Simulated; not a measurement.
# The cost of calculations on C3H6GeS

C3H6GeS (SMILES C1=[CH][GeH2][S]C1) has 11 atoms, and is taken here as neutral and with spin multiplicity 1. A run at the CCSD(T)/def2-TZVPP level (267 basis functions) needed 5.3 min, on 4 threads of an Arm Neoverse V1.

Neighbour distances include: Ge–S 2.22 Å, Ge–C 1.93 Å, C–S 1.83 Å, C–C 1.33 to 1.49 Å. Single points, computed with an electronic-structure code. Hardware for each run: 4 threads of an Arm Neoverse V1.

| Method | Basis | Energy (hartree) | Correlation energy (hartree) | HOMO–LUMO gap (eV) | Dipole (D) | Wall time | Notes |
| --- | --- | --- | --- | --- | --- | --- | --- |
| PBE-D4 | def2-TZVPP (267 functions) | −2592.54299 | – | 4.16 | 2.02 | 3.4 s | also forces |
| r²SCAN-D4 | def2-TZVPP (267 functions) | −2593.07515 | – | 4.61 | 2.10 | 7.0 s | also forces |
| PBE0-D4 | def2-TZVPP (267 functions) | −2592.64581 | – | 6.36 | – | 4.7 s |  |
| ωB97M-V | def2-TZVPP (267 functions) | −2592.98353 | – | 10.65 | 2.00 | 17 s | also forces |
| ωB97X-V | def2-TZVPP (267 functions) | −2592.89784 | – | 10.93 | – | 12 s |  |
| B2PLYP | def2-TZVPP (267 functions) | −2592.57409 | – | – | – | 9.0 s | 17 frozen orbitals |
| MP2 | def2-QZVPP (510 functions) | −2591.33413 | −1.22490 | – | – | 39 s | 17 frozen orbitals |
| CCSD(T) | def2-TZVPP (267 functions) | −2591.05084 | −0.99951 | – | – | 5.3 min | 17 frozen orbitals |

At the same numerical settings on the same kind of machine, r²SCAN-D4/def2-TZVPP took about 2.1 times as long as PBE-D4/def2-TZVPP, and ωB97M-V/def2-TZVPP about 5.0 times. No ratio to PBE-D4/def2-TZVPP is drawn for the other higher levels, since the runs differ in settings.

Neighbour distances at the start include: Ge–S 2.25 Å, Ge–C 1.95 Å, C–S 1.85 Å, C–C 1.35 to 1.50 Å. Geometry optimisations, computed with an electronic-structure code.

| Method | Basis | Energy (hartree) | Dipole (D) | Wall time | Hardware |
| --- | --- | --- | --- | --- | --- |
| r²SCAN-D4 | def2-SVP (122 functions) | −2592.54880 | 2.15 | 84 s | 1 thread, Arm Neoverse V1 |
| PBE0-D4 | def2-TZVP (214 functions) | −2592.64395 | 2.08 | 36 s | 4 threads, Arm Neoverse V1 |

No cost ratio is given, since the runs differ in hardware and settings.

The CCSD(T)/def2-TZVPP run was launched with `dft run in.yaml --threads 4 --pin off --events-out ev --progress --plain --max-ram 10444MiB`.

Times are wall-clock times, each measured once on a host shared with other jobs, which makes it rough. The program was a development build of December 2026, and later builds may differ in speed. Unless noted, its times include a search for a lower state from other starts. Results belong to these settings; their convergence is not shown here.
